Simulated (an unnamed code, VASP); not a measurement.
# Ga4SbN3: results and run times by method

The system is a crystal of composition Ga4SbN3. A run at the HSE06 level (8 atoms, 4×4×4 k mesh) finished in 76 s in the unnamed code, on 4 threads of an AMD EPYC 7B13 (Zen 3).

Cell: 8 atoms, space group P-43m, edges of 4.936 Å, angles of 90°, 15.03 Å³ per atom. Single points with forces, stress and bands on a path, computed with the unnamed code. Settings: no spin polarisation. Each one ran with 4 threads of an AMD EPYC 7B13 (Zen 3).

| Method | Basis | k mesh | Gap (eV) | Pressure (GPa) | Largest force (eV/Å) | Wall time |
| --- | --- | --- | --- | --- | --- | --- |
| PBE | PAW, 420 eV | 6×6×6 | none | 4.3 | 0.257 | 6.3 s |
| r²SCAN | PAW, 500 eV | 6×6×6 | none | 0.0 | 0.000 | 7.0 s |
| HSE06 | PAW, 420 eV | 4×4×4 | none | −0.1 | 0.434 | 76 s |

No ratio to PBE is drawn for r²SCAN or HSE06, since the runs differ in settings.

Starting cell: 8 atoms, space group P-43m, edges of 4.994 Å, angles of 90°, 15.57 Å³ per atom. Relaxation of cell and atoms, computed with VASP 6.6.1. Settings: plane waves to 600 eV with PAW (Ga_d, N, Sb); a 6×6×6 k mesh; no spin polarisation; r²SCAN. Result: relaxed volume 15.09 Å³/atom, no gap.

The HSE06 run was launched with `dft run input.yaml --threads 4 --pin off --max-ram 6451MiB --backend cpu --events-out ev --progress --plain --runs-dir out`.

Times are wall-clock times, each measured once on a shared host, where other jobs can slow it. The unnamed code was a development build of December 2026, and later builds may differ in speed. The results hold for the settings shown, and need not be converged.
